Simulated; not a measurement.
# What HF and r²SCAN cost for GaAlSnH3

GaAlSnH3 (SMILES [Ga][AlH][SnH2]) has 6 atoms, and is taken here as neutral and with spin multiplicity 2. A run at the r²SCAN-D4/def2-SVP level (91 basis functions) needed 1.9 s, on 2 threads of an Intel Xeon 6975P-C (Granite Rapids). Every run below took under a minute.

Neighbour distances: Al–Sn 2.65 Å, Ga–Al 2.76 Å, Sn–H 2.03 to 2.05 Å, Al–H 1.62 Å. Single points, run with an electronic-structure code. Settings: unrestricted. Each one ran with 2 threads of an Intel Xeon 6975P-C (Granite Rapids).

| Method | Basis | Energy (hartree) | Wall time | Notes |
| --- | --- | --- | --- | --- |
| r²SCAN-D4 | def2-SVP (91 functions) | −2383.04375 | 1.9 s | no search from other starts; core potential |
| HF | STO-3G (57 functions) | −8104.87724 | 16 s |  |

No cost ratio is given, since the runs differ in settings. ⟨S²⟩ of the unrestricted determinant reaches 1.96, against 0.75 for a pure spin state.

The r²SCAN-D4/def2-SVP run was launched with `dft run input.yaml --threads 2 --pin off --max-ram 4350MiB --events-out events.jsonl --progress --plain --runs-dir runs`.

Each time is the wall time of a single run on a shared host, where other jobs can slow it. The times of the program are those of a development build of December 2026. Unless noted, its times include a search for a lower state from other starts. The results hold for the settings shown, and need not be converged.
